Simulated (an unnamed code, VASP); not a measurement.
# Timings for Ta12: r²SCAN

The system is an interface cell of composition Ta12. A relaxation of the atoms and part of the cell at the r²SCAN level (12 atoms, 12×12×5 k mesh) needed 4.5 min in the unnamed code, on 4 threads of an Intel Xeon 6975P-C (Granite Rapids).

Starting cell: 12 atoms, edges of 3.305, 5.481 and 13.025 Å, angles of 90°, 90° and 107.5°. Relaxation of the atoms and part of the cell, computed with the unnamed code. Settings: plane waves to 500 eV with PAW (an earlier set); a 12×12×5 k mesh; no spin polarisation. r²SCAN took 4.5 min on 4 threads of an Intel Xeon 6975P-C (Granite Rapids). Result: no gap.

Another structure of this composition: 12 atoms, edges of 3.319, 5.504 and 13.151 Å, angles of 90°, 90° and 107.5°. Single point with forces and stress, run with VASP 6.6.1. Settings: plane waves to 400 eV with PAW (Ta_pv); a 12×12×5 k mesh; no spin polarisation; PBE. Result: no gap, largest force 0.016 eV/Å.

The r²SCAN run was launched with `dft run input.yaml --threads 4 --pin off --max-ram 10240MiB --backend cpu --events-out ev --progress --plain --runs-dir out`.

Each time is the wall time of a single run on a shared host, where other jobs can slow it. The times of the unnamed code are those of a development build of December 2026. The results hold for the settings shown, and need not be converged.
